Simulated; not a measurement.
# The cost of calculations on C6H7FGe

C6H7FGe (SMILES Fc1ccc[c]([GeH3])c1) has 15 atoms, and is taken here as neutral and with spin multiplicity 1. A run at the CCSD(T)/def2-SVP level (165 basis functions) took 92 s, on 4 threads of an Arm Neoverse V1. Every run below took under five minutes.

Neighbour distances include: Ge–C 1.96 Å, C–F 1.34 Å, C–C 1.39 to 1.40 Å, Ge–H 1.54 Å. Single points, computed with an electronic-structure code. Each run used 4 threads of an Arm Neoverse V1.

| Method | Basis | Energy (hartree) | Correlation energy (hartree) | Wall time | Notes |
| --- | --- | --- | --- | --- | --- |
| MP2 | def2-TZVPP (363 functions) | −2407.65146 | −1.45015 | 19 s | 16 frozen orbitals |
| CCSD(T) | def2-SVP (165 functions) | −2406.84437 | −1.28191 | 92 s | 16 frozen orbitals |

No ratio is drawn from the two times, since the runs differ in settings.

Another geometry was used too. Neighbour distances include: Ge–C 1.95 Å, C–F 1.35 Å, C–C 1.38 to 1.39 Å, Ge–H 1.49 Å. Single point, computed with an electronic-structure code. Settings: def2-SVP (165 functions); no search from other starts. r²SCAN-D4 took 2.9 s on 4 threads of an Arm Neoverse V1. Result: energy −2408.99147 hartree.

The CCSD(T)/def2-SVP run was launched with `dft run input.yaml --threads 4 --pin off --max-ram 7830MiB --events-out events.jsonl --progress --plain --runs-dir runs`.

Each time is the wall time of a single run on a shared host, where other jobs can slow it. The program was a development build of December 2026, and later builds may differ in speed. Unless noted, its times include a search for a lower state from other starts. Results belong to these settings; their convergence is not shown here.
